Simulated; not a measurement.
Timings for CH3Al2FGe: r²SCAN and PBE0

CH3Al2FGe has 8 atoms, and is taken here as neutral and with spin multiplicity 3, which need not be its ground state. A run at the PBE0/def2-TZVPD level (244 basis functions) took 63 s, on 2 threads of an Arm Neoverse V2.

Neighbour distances: Ge–C 1.79 Å, Al–F 1.68 Å, Al–C 1.91 to 1.92 Å, Al–H 1.57 to 1.59 Å. Single point, run with an electronic-structure code. Settings: def2-TZVPD (244 functions); unrestricted. PBE0 took 63 s on 2 threads of an Arm Neoverse V2. Result: energy −2700.99972 hartree.

Another geometry was used too. Neighbour distances: Ge–C 1.78 Å, Al–F 1.67 Å, Al–C 1.91 to 1.92 Å, Al–H 1.58 to 1.59 Å. Single point, run with an electronic-structure code. Settings: def2-SVP (111 functions); unrestricted; no search from other starts. r²SCAN-D4 took 6.0 s on 2 threads of an Arm Neoverse V2. Result: energy −2700.91540 hartree.

The PBE0/def2-TZVPD run was launched with:
    dft run input.yaml --threads 2 --pin off --max-ram 4350MiB --events-out events.jsonl --progress --plain --runs-dir runs

Each time is the wall time of a single run on a shared host, where other jobs can slow it. The times of the program are those of a development build of December 2026. Unless noted, its times include a search for a lower state from other starts. Results belong to these settings; their convergence is not shown here.
